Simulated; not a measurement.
# How long does CCSD(T) take for C2H9NOSi?

C2H9NOSi (SMILES CO[SiH](C)N) has 14 atoms, and is taken here as neutral and with spin multiplicity 1. A run at the CCSD(T)/def2-TZVPP level (292 basis functions) took 3.8 s, on one NVIDIA H100 GPU and 2 threads of an AMD EPYC 7R13 (Zen 3).

Neighbour distances include: Si–O 1.65 Å, Si–N 1.71 Å, Si–C 1.86 Å, C–O 1.40 Å. Single points, computed with an electronic-structure code. Hardware for each run: one NVIDIA H100 GPU and 2 threads of an AMD EPYC 7R13 (Zen 3).

| Method | Basis | Energy (hartree) | Correlation energy (hartree) | HOMO–LUMO gap (eV) | Dipole (D) | Wall time | Notes |
| --- | --- | --- | --- | --- | --- | --- | --- |
| PBE-D4 | def2-TZVPP (292 functions) | −500.86622 | – | 6.29 | 0.49 | 1.8 s | also forces |
| r²SCAN-D4 | def2-TZVPP (292 functions) | −501.13411 | – | 7.30 | 0.50 | 2.2 s | also forces |
| PBE0-D4 | def2-TZVPP (292 functions) | −500.91616 | – | 8.61 | – | 1.6 s |  |
| ωB97M-V | def2-TZVPP (292 functions) | −501.15982 | – | 12.41 | 0.47 | 3.0 s | also forces |
| ωB97X-V | def2-TZVPP (292 functions) | −501.16661 | – | 12.96 | – | 2.5 s |  |
| B2PLYP | def2-TZVPP (292 functions) | −500.98689 | – | – | – | 2.5 s | 9 frozen orbitals |
| MP2 | def2-QZVPP (568 functions) | −500.42434 | −0.99686 | – | – | 4.7 s | 9 frozen orbitals |
| CCSD(T) | def2-TZVPP (292 functions) | −500.42102 | −1.01357 | – | – | 3.8 s | 9 frozen orbitals |

No ratio to PBE-D4/def2-TZVPP is drawn for the higher levels, because of different settings or a GPU on a shared host.

Neighbour distances include: Si–O 1.65 Å, Si–N 1.71 Å, Si–C 1.86 Å, C–O 1.40 Å. Single points, computed with an electronic-structure code. Settings: def2-TZVPP (292 functions). Each run used 4 threads of an AMD EPYC 7B13 (Zen 3).

| Method | Energy (hartree) | Correlation energy (hartree) | HOMO–LUMO gap (eV) | Wall time | Notes |
| --- | --- | --- | --- | --- | --- |
| BLYP-D4 | −501.20923 | – | 6.17 | 2.4 s |  |
| RPA@PBE | −500.88877 | −1.53869 | – | 8.0 s | 9 frozen orbitals |

At the same numerical settings on the same kind of machine, RPA@PBE took about 3.3 times as long as BLYP-D4.

The CCSD(T)/def2-TZVPP run was launched with `dft run in.yaml --threads 2 --pin off --events-out ev --progress --plain --max-ram 22528MiB --backend cuda --devices 0, --max-vram 18GiB`.

Times are wall-clock times, each measured once on a shared host, where other jobs can slow it. Other jobs may have used the GPU too. The times of the program are those of a development build of December 2026. Unless noted, its times include a search for a lower state from other starts. Results belong to these settings; their convergence is not shown here.
